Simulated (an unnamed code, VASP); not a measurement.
# In7Al5As5P7 at 2 levels of theory: results, times and hardware

The system is an interface cell of composition In7Al5As5P7. A run at the HSE06 level (24 atoms, 4×4×1 k mesh) took 31 s in the unnamed code, on one NVIDIA H100 GPU and 4 threads of an AMD EPYC 7R13 (Zen 3).

Cell: 24 atoms, edges of 4.012, 4.012 and 35.498 Å, angles of 90°. Single point with forces, populations and analysis of states, run with the unnamed code. Settings: plane waves to 420 eV with PAW; a 4×4×1 k mesh; no spin polarisation. HSE06 took 31 s on one NVIDIA H100 GPU and 4 threads of an AMD EPYC 7R13 (Zen 3). Result: gap 1.75 eV, largest force 0.046 eV/Å.

The cell is the same as above. Single point with forces and stress, computed with VASP 6.6.1. Settings: plane waves to 400 eV with PAW (Al, As, In_d, P); a 6×6×1 k mesh; no spin polarisation. PBEsol result: gap 0.88 eV, largest force 0.024 eV/Å.

The HSE06 run was launched with `dft run in.yaml --threads 4 --pin off --max-ram 42750MiB --runs-dir r --events-out ev --progress --plain --backend cuda --devices 0, --max-vram 37GiB`.

Times are wall-clock times, each measured once on a shared host, where other jobs can slow it. Other jobs may have used the GPU too. The unnamed code was a development build of December 2026, and later builds may differ in speed. Gaps lie between the cell's highest filled and lowest empty level on the k mesh. Results belong to these settings; their convergence is not shown here.
